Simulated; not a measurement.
# Timings for C6W: PBE, PBE0 and more

C6W has 7 atoms, and is taken here with a charge of −1 and with spin multiplicity 2. A run at the PBE0-D4/def2-TZVPD level (265 basis functions) needed 35 s, on 4 threads of an Arm Neoverse V2.

Neighbour distances: W–C 1.84 to 2.72 Å, C–C 1.29 to 1.35 Å. Single points, run with an electronic-structure code. Settings: def2-TZVPD (265 functions); unrestricted; no search from other starts; core potential. Each run used 4 threads of an Arm Neoverse V2.

| Method | Energy (hartree) | Wall time | Notes |
| --- | --- | --- | --- |
| PBE-D4 | −295.32279 | 7.5 s | started from an earlier run |
| r²SCAN-D4 | −295.44688 | 32 s | started from an earlier run |
| PBE0-D4 | −295.24213 | 35 s |  |

No ratio to PBE-D4 is drawn for r²SCAN-D4 or PBE0-D4, because of different settings or a start from an earlier run. The highest filled level lies above zero in at least one run, where the extra charge is then held only by the finite basis. ⟨S²⟩ of the unrestricted determinant reaches 1.06, against 0.75 for a pure spin state.

The PBE0-D4 run was launched with `dft run in.yaml --threads 4 --pin off --events-out ev --progress --plain --max-ram 4787MiB`.

Each time is the wall time of a single run on a shared host, where other jobs can slow it. The program was a development build of December 2026, and later builds may differ in speed. Results belong to these settings; their convergence is not shown here.
